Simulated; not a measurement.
The cost of calculations on C2H4BeGe

C2H4BeGe (SMILES C[C]1=[Ge+][BeH-]1) has 8 atoms, and is taken here as neutral and with spin multiplicity 1. A run at the CCSD(T)/def2-TZVP level (153 basis functions) needed 54 s, on 2 threads of an Intel Xeon at 2.5 GHz (Skylake/Cascade Lake). Every run below took under a minute.

Neighbour distances include: Ge–C 1.76 Å, Be–Ge 2.59 Å, C–C 1.51 Å, Be–C 1.69 Å. Single points, run with an electronic-structure code. Each run used 2 threads of an Intel Xeon at 2.5 GHz (Skylake/Cascade Lake).

Method   Basis                       Energy (hartree)  Correlation energy (hartree)  HOMO–LUMO gap (eV)  Dipole (D)  Wall time  Notes
PBE0     def2-TZVPD (186 functions)  −2169.94275       –                             4.21                1.68        9.3 s      also forces
CCSD(T)  def2-TZVP (153 functions)   −2168.71779       −0.69253                      –                   –           54 s       11 frozen orbitals

No ratio is drawn from the two times, since the runs differ in settings.

Another geometry was used too. Neighbour distances include: Ge–C 1.80 Å, Be–Ge 2.44 Å, C–C 1.50 Å, Be–C 1.70 Å. Single point, run with an electronic-structure code. Settings: def2-SVP (89 functions); no search from other starts. r²SCAN-D4 took 2.6 s on 2 threads of an Intel Xeon at 2.5 GHz (Skylake/Cascade Lake). Result: energy −2169.89493 hartree, HOMO–LUMO gap 2.22 eV.

The CCSD(T)/def2-TZVP run was launched with:
    dft run input.yaml --threads 2 --pin off --max-ram 4350MiB --events-out events.jsonl --progress --plain --runs-dir runs

Times are wall-clock times, each measured once on a shared host, where other jobs can slow it. The program was a development build of December 2026, and later builds may differ in speed. Unless noted, its times include a search for a lower state from other starts. Results belong to these settings; their convergence is not shown here.
